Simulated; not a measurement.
# What PBE and CCSD(T) cost for C6H10Ti

C6H10Ti has 17 atoms, and is taken here as neutral and with spin multiplicity 1. A run at the CCSD(T)/def2-SVP level (165 basis functions) needed 2.1 min, on 4 threads of an Arm Neoverse N1, building on an earlier run. Every run below took under five minutes.

Neighbour distances: Ti–C 2.33 to 2.34 Å, C–C 1.42 to 1.50 Å, Ti–H 1.72 Å, C–H 1.10 to 1.11 Å. Single points, computed with an electronic-structure code. Settings: no search from other starts. Each one ran with 4 threads of an Arm Neoverse N1.

| Method | Basis | Energy (hartree) | Correlation energy (hartree) | HOMO–LUMO gap (eV) | Wall time | Notes |
| --- | --- | --- | --- | --- | --- | --- |
| PBE-D4 | def2-TZVP (291 functions) | −1083.63536 | – | 3.30 | 7.5 s | started from an earlier run |
| r²SCAN-D4 | def2-TZVP (291 functions) | −1083.99170 | – | 3.70 | 16 s | started from an earlier run |
| HF | 6-31G (101 functions) | −1081.17738 | – | 11.46 | 1.8 s |  |
| B3LYP-D4 | def2-TZVP (291 functions) | −1084.19955 | – | 5.06 | 13 s | started from an earlier run |
| PBE0-D4 | def2-TZVP (291 functions) | −1083.67363 | – | 5.57 | 13 s | started from an earlier run |
| r²SCANh-D4 | def2-TZVP (291 functions) | −1083.96633 | – | 4.55 | 20 s | started from an earlier run |
| MP2 | def2-TZVP (291 functions) | −1082.82097 | −1.38712 | – | 14 s | 11 frozen orbitals; started from an earlier run |
| RPA@PBE | def2-TZVP (291 functions) | −1083.53396 | −2.20526 | – | 22 s | 11 frozen orbitals; started from an earlier run |
| CCSD(T) | def2-SVP (165 functions) | −1082.32749 | −1.26187 | – | 2.1 min | 11 frozen orbitals; started from an earlier run |

No ratio to PBE-D4/def2-TZVP is drawn for the higher levels, because of different settings or a start from an earlier run.

The CCSD(T)/def2-SVP run was launched with `dft run in.yaml --threads 4 --pin off --events-out ev --progress --plain --max-ram 4787MiB`.

Times are wall-clock times, each measured once on a shared host, where other jobs can slow it. The times of the program are those of a development build of December 2026. The results hold for the settings shown, and need not be converged.
